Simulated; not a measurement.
# CZn: results and run times by method

CZn has 2 atoms, and is taken here with a charge of +1 and with spin multiplicity 6, which need not be its ground state. A run at the CCSDT(Q)/def2-SVP level (45 basis functions) took 54 s, on 1 thread of an AMD EPYC. Every run below took under a minute.

Neighbour distances: Zn–C 1.89 Å. Single points, computed with an electronic-structure code. Settings: def2-SVP (45 functions); unrestricted. Hardware for each run: 1 thread of an AMD EPYC.

| Method | Energy (hartree) | Correlation energy (hartree) | Wall time | Notes |
| --- | --- | --- | --- | --- |
| LDA | −1813.13575 | – | 1.1 s |  |
| PBE | −1816.09576 | – | 1.6 s |  |
| r²SCAN | −1816.40859 | – | 3.7 s |  |
| HF | −1814.77257 | – | 1.1 s |  |
| B3LYP | −1816.45738 | – | 2.8 s |  |
| PBE0 | −1816.13264 | – | 2.3 s |  |
| ωB97M-V | −1816.30161 | – | 7.5 s |  |
| B2PLYP | −1816.04605 | – | 2.7 s | 10 frozen orbitals |
| RPA@PBE | −1815.16081 | −0.43127 | 3.0 s | 10 frozen orbitals |
| CCSD(T) | −1815.05528 | −0.28272 | 2.3 s | 10 frozen orbitals |
| CCSDT(Q) | −1815.05411 | −0.28154 | 54 s | 10 frozen orbitals |

No ratio to PBE is drawn for the higher levels, because of searches for a lower state. CCSDT(Q) lies 1.17 millihartree above CCSD(T).

The CCSDT(Q) run was launched with `dft run in.yaml --threads 1 --pin off --events-out ev --progress --plain --max-ram 2393MiB`.

Each time is the wall time of a single run on a host shared with other jobs, which makes it rough. The program was a development build of December 2026, and later builds may differ in speed. Unless noted, its times include a search for a lower state from other starts. The results hold for the settings shown, and need not be converged.
